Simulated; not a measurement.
# Timings for COS: r²SCAN, CCSD(T) and more

COS (SMILES [C]1=[S+]O1) has 3 atoms, and is taken here with a charge of +1 and with spin multiplicity 2. A run at the CCSD(T)/def2-TZVPP level (104 basis functions) finished in 14 s, on 1 thread of an Arm Neoverse V2. Every run below took under a minute.

Neighbour distances: S–O 1.80 Å, C–S 1.97 Å, C–O 1.21 Å. Single points, run with an electronic-structure code. Settings: unrestricted. Hardware for each run: 1 thread of an Arm Neoverse V2.

| Method | Basis | Energy (hartree) | Correlation energy (hartree) | Wall time | Notes |
| --- | --- | --- | --- | --- | --- |
| PBE0 | def2-TZVPD (123 functions) | −510.80908 | – | 5.4 s | also forces |
| CCSD(T) | def2-TZVPP (104 functions) | −510.39784 | −0.54080 | 14 s | 7 frozen orbitals |

No cost ratio is given, since the runs differ in settings.

Another geometry was used too. Neighbour distances: S–O 1.69 Å, C–S 1.75 Å, C–O 1.25 Å. Single point, computed with an electronic-structure code. Settings: def2-SVP (46 functions); unrestricted; no search from other starts. r²SCAN-D4 took 1.6 s on 1 thread of an Arm Neoverse V2. Result: energy −510.69359 hartree.

The CCSD(T)/def2-TZVPP run was launched with `dft run input.yaml --threads 1 --pin off --max-ram 2610MiB --events-out events.jsonl --progress --plain --runs-dir runs`.

Times are wall-clock times, each measured once on a host shared with other jobs, which makes it rough. The program was a development build of December 2026, and later builds may differ in speed. Unless noted, its times include a search for a lower state from other starts. Results belong to these settings; their convergence is not shown here.
